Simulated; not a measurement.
# Timings for CH3ClO2Si: BLYP, CCSD(T) and more

CH3ClO2Si has 8 atoms, and is taken here as neutral and with spin multiplicity 1. A run at the CCSD(T)/def2-TZVPP level (219 basis functions) finished in 57 s, on 2 threads of an Arm Neoverse V1. Every run below took under a minute.

Neighbour distances include: C–Cl 1.79 Å, Si–O 1.67 Å, Si–C 2.15 Å, C–O 1.40 Å. Single points, computed with an electronic-structure code. Each run used 2 threads of an Arm Neoverse V1.

| Method | Basis | Energy (hartree) | Correlation energy (hartree) | HOMO–LUMO gap (eV) | Dipole (D) | Wall time | Notes |
| --- | --- | --- | --- | --- | --- | --- | --- |
| BLYP-D4 | def2-TZVPP (219 functions) | −940.17286 | – | 5.42 | – | 3.5 s |  |
| revPBE-D4 | def2-TZVPP (219 functions) | −940.01654 | – | 5.49 | – | 3.2 s |  |
| B97M-V | def2-TZVPP (219 functions) | −939.96436 | – | 6.12 | – | 13 s |  |
| r²SCAN-D4 | def2-TZVPP (219 functions) | −940.05514 | – | 6.19 | 2.43 | 8.0 s | also forces |
| HSE06-D4 | def2-TZVPP (219 functions) | −939.70783 | – | 7.04 | – | 5.5 s |  |
| LC-ωPBE | def2-TZVPP (219 functions) | −939.87227 | – | 12.78 | – | 4.0 s |  |
| PBE0-D4 | def2-TZVPP (219 functions) | −939.73092 | – | 7.82 | – | 5.5 s |  |
| B2PLYP | def2-TZVPP (219 functions) | −939.82551 | – | – | – | 8.5 s | 13 frozen orbitals |
| MP2 | def2-QZVPP (401 functions) | −938.96921 | −1.00869 | – | – | 35 s | 13 frozen orbitals |
| RPA@PBE | def2-TZVPP (219 functions) | −939.34382 | −1.48272 | – | – | 7.5 s | 13 frozen orbitals |
| CCSD(T) | def2-TZVPP (219 functions) | −938.93204 | −1.00258 | – | – | 57 s | 13 frozen orbitals |

With matching settings and hardware, B2PLYP/def2-TZVPP took about 2.4 times as long as BLYP-D4/def2-TZVPP, RPA@PBE/def2-TZVPP about 2.1 times and CCSD(T)/def2-TZVPP about 16 times. No ratio to BLYP-D4/def2-TZVPP is drawn for r²SCAN-D4/def2-TZVPP or MP2/def2-QZVPP, since the runs differ in settings.

The CCSD(T)/def2-TZVPP run was launched with `dft run in.yaml --threads 2 --pin off --events-out ev --progress --plain --max-ram 4352MiB`.

Times are wall-clock times, each measured once on a host shared with other jobs, which makes it rough. The program was a development build of December 2026, and later builds may differ in speed. Unless noted, its times include a search for a lower state from other starts. Results belong to these settings; their convergence is not shown here.
